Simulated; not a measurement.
Timings for Fe3N: PBE and r²SCAN

The system is a crystal of composition Fe3N. A relaxation of cell and atoms at the r²SCAN level (4 atoms, 6×6×6 k mesh) finished in 38 s, on 1 thread of a virtual AMD Turin (Zen 5). Every run below took under five minutes.

Starting cell: 4 atoms, space group Fm-3m, edges of 3.895 Å, angles of 60°, 10.44 Å³ per atom. Relaxations of cell and atoms, run with an electronic-structure code. Further output: populations. Settings: spin-polarised.

Method  Basis        k mesh    Relaxed volume (Å³/atom)  Gap (eV)  Net moment (μB)  Wall time  Hardware
PBE     PAW, 420 eV  14×14×14  10.05                     none      5.97             83 s       1 thread, Intel Xeon 6975P-C (Granite Rapids)
r²SCAN  PAW, 500 eV  6×6×6     10.88                     none      9.58             38 s       1 thread, virtual AMD Turin (Zen 5)

No cost ratio is given, since the runs differ in hardware and settings.

The r²SCAN run was launched with:
    dft run input.yaml --threads 1 --pin off --max-ram 3072MiB --backend cpu --events-out ev --progress --plain --runs-dir out

Each time is the wall time of a single run on a shared host, where other jobs can slow it. The times of the program are those of a development build of December 2026. With spin, its times can include a search for a lower state. Some runs may not have reached the lowest state. The results hold for the settings shown, and need not be converged.
